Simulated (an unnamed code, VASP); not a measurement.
# The cost of calculations on H

The system is a periodic cell of composition H. A relaxation of cell and atoms at the r²SCAN-D3(BJ) level (16 atoms, 4×2×4 k mesh) needed 38 s in the unnamed code, on 4 threads of an Intel Xeon at 2.5 GHz (Skylake/Cascade Lake).

Starting cell: 16 atoms, edges of 4.488, 9.626 and 4.467 Å, angles of 90°, 12.06 Å³ per atom. Relaxation of cell and atoms, computed with the unnamed code. Settings: plane waves to 500 eV with PAW; a 4×2×4 k mesh; no spin polarisation. r²SCAN-D3(BJ) took 38 s on 4 threads of an Intel Xeon at 2.5 GHz (Skylake/Cascade Lake). Result: relaxed volume 12.30 Å³/atom, gap 10.11 eV.

Starting cell: 16 atoms, space group P1, edges of 4.459, 5.602 and 11.245 Å, angles of 89.9°, 89.3° and 91.4°, 17.55 Å³ per atom. Relaxation of cell and atoms, run with VASP 6.6.1. Settings: plane waves to 600 eV with PAW (H); a 4×4×2 k mesh; no spin polarisation; PBEsol. Result: relaxed volume 17.44 Å³/atom, gap 9.09 eV.

The r²SCAN-D3(BJ) run was launched with `dft run input.yaml --threads 4 --pin off --max-ram 9216MiB --backend cpu --events-out ev --progress --plain --runs-dir out`.

Each time is the wall time of a single run on a host shared with other jobs, which makes it rough. The unnamed code was a development build of December 2026, and later builds may differ in speed. Gaps are read on the k mesh, which can miss the band edges. The results hold for the settings shown, and need not be converged.
